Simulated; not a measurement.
# What r²SCAN and CCSD(T) cost for CH5B3FN3O

CH5B3FN3O (SMILES O=CN1BNB(F)NB1) has 14 atoms, and is taken here as neutral and with spin multiplicity 1. A run at the CCSD(T)/def2-SVP level (151 basis functions) needed 2.3 min, on 2 threads of an Intel Xeon at 2.5 GHz (Skylake/Cascade Lake).

Neighbour distances include: C–O 1.20 Å, B–F 1.34 Å, C–N 1.41 Å, B–N 1.42 to 1.46 Å. Single points, run with an electronic-structure code. Each run used 2 threads of an Intel Xeon at 2.5 GHz (Skylake/Cascade Lake).
- MP2 (def2-TZVPP, 349 functions; 9 frozen orbitals): 44 s; energy −454.51481 hartree, correlation energy −1.51204 hartree
- CCSD(T) (def2-SVP, 151 functions; 9 frozen orbitals): 2.3 min; energy −453.77140 hartree, correlation energy −1.29430 hartree

No ratio is drawn from the two times, since the runs differ in settings.

Another geometry was used too. Neighbour distances include: C–O 1.20 Å, B–F 1.34 Å, C–N 1.38 Å, B–N 1.41 to 1.45 Å. Single point, run with an electronic-structure code. Settings: def2-SVP (151 functions); no search from other starts. r²SCAN-D4 took 6.6 s on 2 threads of an Intel Xeon at 2.5 GHz (Skylake/Cascade Lake). Result: energy −454.72871 hartree, HOMO–LUMO gap 4.91 eV.

The CCSD(T)/def2-SVP run was launched with `dft run input.yaml --threads 2 --pin off --max-ram 5220MiB --events-out events.jsonl --progress --plain --runs-dir runs`.

Each time is the wall time of a single run on a shared host, where other jobs can slow it. The times of the program are those of a development build of December 2026. Unless noted, its times include a search for a lower state from other starts. The results hold for the settings shown, and need not be converged.
